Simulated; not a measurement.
# Na2I2 at 2 levels of theory: results, times and hardware

The system is a sheet of composition Na2I2. A run at the r²SCAN level (4 atoms, 6×6×1 k mesh) finished in 80 s, on 1 thread of an AMD EPYC 9R45 (Zen 5). Every run below took under five minutes.

Cell: 4 atoms, edges of 5.209, 5.209 and 36.373 Å, angles of 90°, 90° and 120°. Single points with forces, stress, bands on a path, DOS, Bader charges, populations and fields on a grid, run with an electronic-structure code. Settings: a 6×6×1 k mesh; no spin polarisation. Each one ran with 1 thread of an AMD EPYC 9R45 (Zen 5).
- PBE (plane waves to 420 eV with PAW): 43 s; gap 3.82 eV
- r²SCAN (plane waves to 500 eV with PAW): 80 s; gap 4.52 eV

No cost ratio is given, since the runs differ in settings.

The r²SCAN run was launched with `dft run input.yaml --threads 1 --pin off --max-ram 2048MiB --backend cpu --events-out ev --progress --plain --runs-dir out`.

Times are wall-clock times, each measured once on a shared host, where other jobs can slow it. The program was a development build of December 2026, and later builds may differ in speed. Gaps are read on the k mesh, which can miss the band edges. The results hold for the settings shown, and need not be converged.
